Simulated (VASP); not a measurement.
CsMgI3 at 2 levels of theory: results, times and hardware

The system is a crystal of composition CsMgI3. A run at the HSE06 level (5 atoms, 4×4×4 k mesh) needed 22 min in VASP, with 4 MPI ranks on an Intel Xeon Platinum 8488C (Sapphire Rapids).

Cell: 5 atoms, space group Pm-3m, edges of 5.870 Å, angles of 90°, 40.46 Å³ per atom. Single point, computed with VASP 6.6.1. Settings: plane waves to 520 eV with PAW (Cs_sv, I, Mg); a 4×4×4 k mesh; no spin polarisation. HSE06 took 22 min with 4 MPI ranks on an Intel Xeon Platinum 8488C (Sapphire Rapids). Result: gap 2.06 eV, pressure 0.0 GPa.

The time of HSE06 includes a first step with PBE, which took 18 s.

Another cell: 5 atoms, space group Cmmm, edges of 5.871, 5.871 and 5.870 Å, angles of 90°, 90° and 88.6°, 40.45 Å³ per atom. Single point with forces and stress, run with VASP 6.6.1. Settings: plane waves to 660 eV with PAW (Cs_sv, I, Mg); a 4×4×4 k mesh; no spin polarisation. r²SCAN took 6.5 min with 1 MPI rank on an AMD EPYC 7R13 (Zen 3). Result: gap 1.81 eV, pressure 0.0 GPa.

The time of r²SCAN includes a first step with PBE, which took 78 s.

Each step of the HSE06 run was launched with:
    mpirun -np 4 vasp_std > vasp.out

Each time is the wall time of a single run on a host shared with other jobs, which makes it rough. Gaps are read on the k mesh, which can miss the band edges. The results hold for the settings shown, and need not be converged.
